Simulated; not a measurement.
# Al2H3O: results and run times by method

Al2H3O has 6 atoms, and is taken here with a charge of −1 and with spin multiplicity 1. A run at the CCSD(T)/def2-TZVPPD level (187 basis functions) finished in 20 s, on 2 threads of an Arm Neoverse V2. Every run below took under a minute.

Neighbour distances: Al–Al 2.65 Å, Al–O 1.62 Å, Al–H 1.62 Å. Single points, run with an electronic-structure code. Settings: def2-TZVPPD (187 functions). Hardware for each run: 2 threads of an Arm Neoverse V2.

| Method | Energy (hartree) | Correlation energy (hartree) | HOMO–LUMO gap (eV) | Wall time | Notes |
| --- | --- | --- | --- | --- | --- |
| PBE-D4 | −561.65477 | – | – | 1.6 s |  |
| r²SCAN-D4 | −561.91084 | – | – | 2.8 s |  |
| B3LYP-D4 | −562.06460 | – | – | 2.4 s |  |
| PBE0-D4 | −561.69027 | – | 5.55 | 2.1 s |  |
| ωB97M-V | −561.93900 | – | – | 7.5 s |  |
| CCSD(T) | −561.00282 | −0.47612 | – | 20 s | 11 frozen orbitals |

At the same numerical settings on the same kind of machine, r²SCAN-D4 took about 1.7 times as long as PBE-D4, ωB97M-V about 4.6 times and CCSD(T) about 12 times.

The CCSD(T) run was launched with `dft run in.yaml --threads 2 --pin off --events-out ev --progress --plain --max-ram 4352MiB`.

Times are wall-clock times, each measured once on a host shared with other jobs, which makes it rough. The program was a development build of December 2026, and later builds may differ in speed. Unless noted, its times include a search for a lower state from other starts. The results hold for the settings shown, and need not be converged.
